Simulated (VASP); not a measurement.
NbIn2: results and run times by method

The system is a crystal of composition NbIn2. A run at the HSE06 level (9 atoms, 2×2×2 k mesh) needed 13 min in VASP, with 4 MPI ranks on an Intel Xeon Platinum 8259CL (Cascade Lake).

Cell: 9 atoms, space group P6_222, edges of 5.390, 5.390 and 7.360 Å, angles of 90°, 90° and 60°, 20.58 Å³ per atom. Single points with forces and stress, computed with VASP 6.6.1. Settings: no spin polarisation.

Method  Basis                      k mesh  Gap (eV)  Pressure (GPa)  Largest force (eV/Å)  Wall time  Hardware                                                Notes
PBE     PAW (In_d, Nb_sv), 500 eV  4×4×3   none      3.9             0.607                 3.0 min    1 MPI rank, Intel Xeon
HSE06   PAW (In_d, Nb_sv), 400 eV  2×2×2   none      0.1             0.421                 13 min     4 MPI ranks, Intel Xeon Platinum 8259CL (Cascade Lake)  PRECFOCK = Fast

No ratio is drawn from the two times, since the runs differ in hardware and settings. The time of HSE06 includes a first step with PBE, which took 20 s.

Each step of the HSE06 run was launched with:
    mpirun -np 4 vasp_std > vasp.out

Each time is the wall time of a single run on a shared host, where other jobs can slow it. The 2×2×2 mesh is coarse, and a denser one would cost more. Results belong to these settings; their convergence is not shown here.
